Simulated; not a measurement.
Timings for C4H6F2SeSi: r²SCAN, CCSD(T) and more

C4H6F2SeSi (SMILES F[SiH](F)C1C=C[Se]C1) has 14 atoms, and is taken here as neutral and with spin multiplicity 1. A run at the CCSD(T)/def2-SVP level (164 basis functions) took 81 s, on 4 threads of an Arm Neoverse V2. Every run below took under five minutes.

Neighbour distances include: C–Se 1.91 to 1.99 Å, Si–F 1.62 Å, Si–C 1.88 Å, C–C 1.34 to 1.54 Å. Single points, computed with an electronic-structure code. Each run used 4 threads of an Arm Neoverse V2.

Method   Basis                       Energy (hartree)  Correlation energy (hartree)  Wall time  Notes
MP2      def2-TZVPP (360 functions)  −3044.43978       −1.54392                      17 s       20 frozen orbitals
CCSD(T)  def2-SVP (164 functions)    −3043.37755       −1.32060                      81 s       20 frozen orbitals

No cost ratio is given, since the runs differ in settings.

Another geometry was used too. Neighbour distances include: C–Se 1.90 to 1.98 Å, Si–F 1.60 Å, Si–C 1.91 Å, C–C 1.33 to 1.53 Å. Single point, run with an electronic-structure code. Settings: def2-SVP (164 functions); no search from other starts. r²SCAN-D4 took 2.9 s on 4 threads of an Arm Neoverse V2. Result: energy −3046.01212 hartree.

The CCSD(T)/def2-SVP run was launched with:
    dft run input.yaml --threads 4 --pin off --max-ram 7830MiB --events-out events.jsonl --progress --plain --runs-dir runs

Each time is the wall time of a single run on a host shared with other jobs, which makes it rough. The times of the program are those of a development build of December 2026. Unless noted, its times include a search for a lower state from other starts. The results hold for the settings shown, and need not be converged.
